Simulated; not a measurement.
# How long does PBE0 take for C9H16?

C9H16 has 25 atoms, and is taken here as neutral and with spin multiplicity 3, which need not be its ground state. A run at the PBE0-D4/def2-TZVP level (375 basis functions) took 16 s, on one NVIDIA H100 GPU and 2 threads of an AMD EPYC 7R13 (Zen 3). Every run below took under a minute.

Neighbour distances: C–C 1.54 to 1.56 Å, C–H 1.11 Å. Single points, computed with an electronic-structure code. Settings: def2-TZVP (375 functions); unrestricted; no search from other starts. Each run used one NVIDIA H100 GPU and 2 threads of an AMD EPYC 7R13 (Zen 3).

| Method | Energy (hartree) | Wall time | Notes |
| --- | --- | --- | --- |
| PBE-D4 | −352.00205 | 7.0 s | started from an earlier run |
| PBE0-D4 | −352.03714 | 16 s |  |

No cost ratio is given, since the runs differ in settings.

The PBE0-D4 run was launched with `dft run in.yaml --threads 2 --pin off --events-out ev --progress --plain --max-ram 22528MiB --backend cuda --devices 0, --max-vram 18GiB`.

Times are wall-clock times, each measured once on a host shared with other jobs, which makes it rough. Other jobs may have used the GPU too. The times of the program are those of a development build of December 2026. Results belong to these settings; their convergence is not shown here.
